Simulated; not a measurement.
The cost of calculations on GeSiNH2F3

GeSiNH2F3 (SMILES [F][Ge-]1[NH2+][Si]1(F)F) has 8 atoms, and is taken here as neutral and with spin multiplicity 1. A run at the r²SCAN-D4/def2-SVP level (116 basis functions) needed 1.2 s, on 2 threads of an Intel Xeon 6975P-C (Granite Rapids). Every run below took under ten seconds.

Neighbour distances include: Ge–Si 2.44 Å, Ge–F 1.82 Å, Ge–N 2.14 Å, Si–F 1.62 to 1.63 Å. Single points, run with an electronic-structure code. Hardware for each run: 2 threads of an Intel Xeon 6975P-C (Granite Rapids).

Method     Basis                     Energy (hartree)  HOMO–LUMO gap (eV)  Wall time  Notes
r²SCAN-D4  def2-SVP (116 functions)  −2721.32648       3.47                1.2 s      no search from other starts
HF         STO-3G (49 functions)     −2686.41162       –                   0.20 s

No ratio is drawn from the two times, since the runs differ in settings.

The r²SCAN-D4/def2-SVP run was launched with:
    dft run input.yaml --threads 2 --pin off --max-ram 4350MiB --events-out events.jsonl --progress --plain --runs-dir runs

Times are wall-clock times, each measured once on a host shared with other jobs, which makes it rough. The times of the program are those of a development build of December 2026. Unless noted, its times include a search for a lower state from other starts. Results belong to these settings; their convergence is not shown here.
